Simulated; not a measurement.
# How long does r²SCAN take for C3H8MgSn?

C3H8MgSn has 13 atoms, and is taken here as neutral and with spin multiplicity 1. A run at the r²SCAN-D4/def2-SVP level (126 basis functions) took 7.2 s, on 2 threads of an Intel Xeon at 2.5 GHz (Skylake/Cascade Lake). Every run below took under ten seconds.

Neighbour distances include: Mg–Sn 2.69 Å, Sn–C 2.12 Å, Mg–C 2.27 Å, C–C 1.50 Å. Single points, computed with an electronic-structure code. Each run used 2 threads of an Intel Xeon at 2.5 GHz (Skylake/Cascade Lake).

| Method | Basis | Energy (hartree) | Wall time | Notes |
| --- | --- | --- | --- | --- |
| r²SCAN-D4 | def2-SVP (126 functions) | −533.25850 | 7.2 s | no search from other starts; core potential |
| HF | STO-3G (59 functions) | −6277.18507 | 2.7 s |  |

No ratio is drawn from the two times, since the runs differ in settings.

The r²SCAN-D4/def2-SVP run was launched with `dft run input.yaml --threads 2 --pin off --max-ram 4350MiB --events-out events.jsonl --progress --plain --runs-dir runs`.

Times are wall-clock times, each measured once on a shared host, where other jobs can slow it. The times of the program are those of a development build of December 2026. Unless noted, its times include a search for a lower state from other starts. Results belong to these settings; their convergence is not shown here.
